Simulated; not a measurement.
# How long does HSE06 take for Zn8Ga16NO31?

The system is a supercell of composition Zn8Ga16NO31. A run at the HSE06 level (56 atoms, 1×1×1 shifted k mesh) took 23 s, on one NVIDIA GB200 GPU and 8 threads of an Arm Neoverse V2.

Cell: 56 atoms, edges of 8.340 Å, angles of 90°, 10.36 Å³ per atom. Single point with forces, populations and analysis of states, computed with an electronic-structure code. Settings: plane waves to 420 eV with PAW; a 1×1×1 shifted k mesh; spin-polarised; symmetry off. HSE06 took 23 s on one NVIDIA GB200 GPU and 8 threads of an Arm Neoverse V2. Result: gap 1.95 eV, largest force 0.662 eV/Å, net moment 1.00 μB.

The forces show that the atoms are well away from equilibrium.

Starting cell: 56 atoms, edges of 8.340 Å, angles of 90°, 10.36 Å³ per atom. Its atoms' positions may differ from those above. Relaxation of the atoms, computed with an electronic-structure code. Further output: populations. Settings: plane waves to 420 eV with PAW; a 1×1×1 shifted k mesh; spin-polarised; symmetry off. PBEsol took 6.9 s on one NVIDIA GB200 GPU and 8 threads of an Arm Neoverse V2. Result: gap 0.32 eV, net moment 1.00 μB.

The HSE06 run was launched with `dft run in.yaml --threads 8 --pin off --max-ram 118750MiB --runs-dir r --events-out ev --progress --plain --backend cuda --devices 0, --max-vram 170GiB`.

Times are wall-clock times, each measured once on a shared host, where other jobs can slow it. Other jobs may have used the GPU too. The times of the program are those of a development build of December 2026. With spin, its times can include a search for a lower state. Gaps lie between the cell's highest filled and lowest empty level on the k mesh. The 1×1×1 mesh is coarse, and a denser one would cost more. Results belong to these settings; their convergence is not shown here.
